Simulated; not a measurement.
# CuGeSiHCl: results and run times by method

CuGeSiHCl has 5 atoms, and is taken here as neutral and with spin multiplicity 2. A run at the r²SCAN-D4/def2-SVP level (104 basis functions) took 4.2 s, on 2 threads of an Intel Xeon Platinum 8488C (Sapphire Rapids). Every run below took under a minute.

Neighbour distances: Cu–Ge 2.47 Å, Ge–Cl 2.22 Å, Ge–Si 2.35 Å, Cu–H 1.53 Å. Single points, run with an electronic-structure code. Settings: unrestricted. Each run used 2 threads of an Intel Xeon Platinum 8488C (Sapphire Rapids).

| Method | Basis | Energy (hartree) | Wall time | Notes |
| --- | --- | --- | --- | --- |
| r²SCAN-D4 | def2-SVP (104 functions) | −4466.96051 | 4.2 s | no search from other starts |
| HF | STO-3G (55 functions) | −4412.99549 | 34 s |  |

No ratio is drawn from the two times, since the runs differ in settings. ⟨S²⟩ of the unrestricted determinant reaches 2.37, against 0.75 for a pure spin state.

The r²SCAN-D4/def2-SVP run was launched with `dft run input.yaml --threads 2 --pin off --max-ram 4350MiB --events-out events.jsonl --progress --plain --runs-dir runs`.

Each time is the wall time of a single run on a host shared with other jobs, which makes it rough. The program was a development build of December 2026, and later builds may differ in speed. Unless noted, its times include a search for a lower state from other starts. The results hold for the settings shown, and need not be converged.
